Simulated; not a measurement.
# How long does r²SCAN take for C2HFIn?

C2HFIn (SMILES F[C+]=[CH][In]) has 5 atoms, and is taken here with a charge of +1 and with spin multiplicity 3, which need not be its ground state. A run at the r²SCAN-D4/def2-SVP level (73 basis functions) needed 6.9 s, on 1 thread of an AMD EPYC (Zen 3). Every run below took under ten seconds.

Neighbour distances: In–C 2.66 Å, C–F 1.30 Å, C–C 1.31 Å, C–H 1.09 Å. Single points, run with an electronic-structure code. Settings: unrestricted. Each one ran with 1 thread of an AMD EPYC (Zen 3).

| Method | Basis | Energy (hartree) | Wall time | Notes |
| --- | --- | --- | --- | --- |
| r²SCAN-D4 | def2-SVP (73 functions) | −366.21566 | 6.9 s | no search from other starts; core potential |
| HF | STO-3G (43 functions) | −5855.97004 | 8.1 s |  |

No ratio is drawn from the two times, since the runs differ in settings. ⟨S²⟩ of the unrestricted determinant reaches 2.21, against 2.00 for a pure spin state.

The r²SCAN-D4/def2-SVP run was launched with `dft run input.yaml --threads 1 --pin off --max-ram 2610MiB --events-out events.jsonl --progress --plain --runs-dir runs`.

Each time is the wall time of a single run on a shared host, where other jobs can slow it. The times of the program are those of a development build of December 2026. Unless noted, its times include a search for a lower state from other starts. Results belong to these settings; their convergence is not shown here.
